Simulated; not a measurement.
# MnCoGe2: results and run times by method

The system is a periodic cell of composition MnCoGe2. A run at the r²SCAN level (16 atoms, 4×4×4 k mesh) took 12 min, on 4 threads of an Intel Xeon at 2.5 GHz (Skylake/Cascade Lake).

Cell: 16 atoms, space group P1, edges of 4.652, 6.579 and 6.579 Å, angles of 90°, 12.59 Å³ per atom. Single points with forces, stress and populations, computed with an electronic-structure code. Settings: a 4×4×4 k mesh; spin-polarised. Each one ran with 4 threads of an Intel Xeon at 2.5 GHz (Skylake/Cascade Lake).

| Method | Basis | Gap (eV) | Pressure (GPa) | Largest force (eV/Å) | Net moment (μB) | Wall time |
| --- | --- | --- | --- | --- | --- | --- |
| PBE | PAW, 420 eV | none | 4.2 | 0.437 | 8.18 | 5.2 min |
| PBEsol | PAW, 420 eV | none | −3.3 | 0.454 | 8.10 | 5.4 min |
| r²SCAN | PAW, 500 eV | none | 2.7 | 0.745 | 10.61 | 12 min |

No ratio to PBE is drawn for r²SCAN, since the runs differ in settings.

The r²SCAN run was launched with `dft run input.yaml --threads 4 --pin off --max-ram 10240MiB --backend cpu --events-out ev --progress --plain --runs-dir out`.

Times are wall-clock times, each measured once on a shared host, where other jobs can slow it. The times of the program are those of a development build of December 2026. Some runs may not have reached the lowest state. Results belong to these settings; their convergence is not shown here.
